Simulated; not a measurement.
# How long does r²SCAN take for MgGa32Sb32?

The system is a supercell of composition MgGa32Sb32 with a charge of +2 per cell. A run at the r²SCAN level (65 atoms, 1×1×1 shifted k mesh) finished in 11 s, on one NVIDIA H100 GPU and 4 threads of an AMD EPYC 7R13 (Zen 3).

Cell: 65 atoms, edges of 12.227 Å, angles of 90°, 28.12 Å³ per atom. Single point with forces, populations and analysis of states, run with an electronic-structure code. Settings: plane waves to 500 eV with PAW; a 1×1×1 shifted k mesh; no spin polarisation; symmetry off. r²SCAN took 11 s on one NVIDIA H100 GPU and 4 threads of an AMD EPYC 7R13 (Zen 3). Result: gap 0.05 eV, largest force 0.059 eV/Å.

Starting cell: 65 atoms, edges of 12.227 Å, angles of 90°, 28.12 Å³ per atom. Its atoms' positions may differ from those above. Relaxation of the atoms, computed with an electronic-structure code. Further output: populations. Settings: plane waves to 420 eV with PAW; a 1×1×1 shifted k mesh; no spin polarisation; symmetry off. PBEsol took 17 s on one NVIDIA H100 GPU and 4 threads of an AMD EPYC 7R13 (Zen 3). Result: gap 0.36 eV.

The r²SCAN run was launched with `dft run in.yaml --threads 4 --pin off --max-ram 42750MiB --runs-dir r --events-out ev --progress --plain --backend cuda --devices 0, --max-vram 37GiB`.

Each time is the wall time of a single run on a shared host, where other jobs can slow it. Other jobs may have used the GPU too. The program was a development build of December 2026, and later builds may differ in speed. Gaps lie between the cell's highest filled and lowest empty level on the k mesh. The results hold for the settings shown, and need not be converged.
